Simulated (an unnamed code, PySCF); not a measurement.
C4H9Br at 14 levels of theory: results, times and hardware

C4H9Br (SMILES CC(C)(C)Br) has 14 atoms, and is taken here as neutral and with spin multiplicity 1. A run at the CCSD(T)/def2-TZVPP level (298 basis functions) finished in 12 s in the unnamed code, on one NVIDIA H100 GPU and 2 threads of an AMD EPYC 7R13 (Zen 3).

Neighbour distances: C–Br 1.99 Å, C–C 1.51 Å, C–H 1.09 to 1.10 Å. Single points, run with the unnamed code. Each one ran with one NVIDIA H100 GPU and 2 threads of an AMD EPYC 7R13 (Zen 3).

Method     Basis                       Energy (hartree)  Correlation energy (hartree)  HOMO–LUMO gap (eV)  Dipole (D)  Wall time  Notes
LDA        def2-TZVPP (298 functions)  −2727.00644       –                             5.34                –           6.0 s
revPBE-D4  def2-TZVPP (298 functions)  −2731.83485       –                             5.44                –           8.0 s
B97M-V     def2-TZVPP (298 functions)  −2731.61819       –                             6.16                –           4.9 s
r²SCAN-D4  def2-TZVPP (298 functions)  −2731.96100       –                             5.97                2.44        5.5 s      also forces
HSE06-D4   def2-TZVPP (298 functions)  −2731.58121       –                             6.95                –           3.7 s
LC-ωPBE    def2-TZVPP (298 functions)  −2731.62385       –                             12.83               –           6.0 s
PBE0-D4    def2-TZVPP (298 functions)  −2731.58775       –                             7.73                –           4.6 s
PBE-QIDH   def2-TZVPP (298 functions)  −2731.25273       –                             –                   –           7.0 s      13 frozen orbitals
MP2        def2-QZVPP (587 functions)  −2730.60689       −1.35219                      –                   –           11 s       13 frozen orbitals
RPA@PBE    def2-TZVPP (298 functions)  −2730.75448       −1.60953                      –                   –           5.5 s      13 frozen orbitals
CCSD(T)    def2-TZVPP (298 functions)  −2730.27517       −1.07710                      –                   –           12 s       13 frozen orbitals

No ratio to LDA/def2-TZVPP is drawn for the higher levels, because of different settings or a GPU on a shared host.

Another geometry was used too. Neighbour distances: C–Br 2.02 Å, C–C 1.52 Å, C–H 1.09 Å. Single points, run with PySCF 2.14.0. Settings: density fitting. Hardware for each run: 4 threads of an Intel Xeon Platinum 8259CL (Cascade Lake).

Method     Basis                       Energy (hartree)  Correlation energy (hartree)  HOMO–LUMO gap (eV)  Dipole (D)  Notes
PBE-D4     def2-TZVPP (298 functions)  −2731.46817       –                             5.21                2.39
r²SCAN-D4  def2-TZVPP (298 functions)  −2731.96111       –                             5.75                2.56
ωB97M-V    def2-TZVPP (298 functions)  −2731.83416       –                             11.85               2.47
B2PLYP     def2-TZVPP (298 functions)  −2731.53472       –                             –                   –           13 frozen orbitals
MP2        cc-pVTZ (289 functions)     −2730.18090       −0.94030                      –                   –           13 frozen orbitals
CCSD(T)    cc-pVDZ (128 functions)     −2729.92046       −0.80080                      –                   –           13 frozen orbitals

The CCSD(T)/def2-TZVPP run was launched with:
    dft run in.yaml --threads 2 --pin off --events-out ev --progress --plain --max-ram 32768MiB --backend cuda --devices 0, --max-vram 18GiB

Times are wall-clock times, each measured once on a host shared with other jobs, which makes it rough. Other jobs may have used the GPU too. The times of the unnamed code are those of a development build of December 2026. Unless noted, its times include a search for a lower state from other starts. Results belong to these settings; their convergence is not shown here.
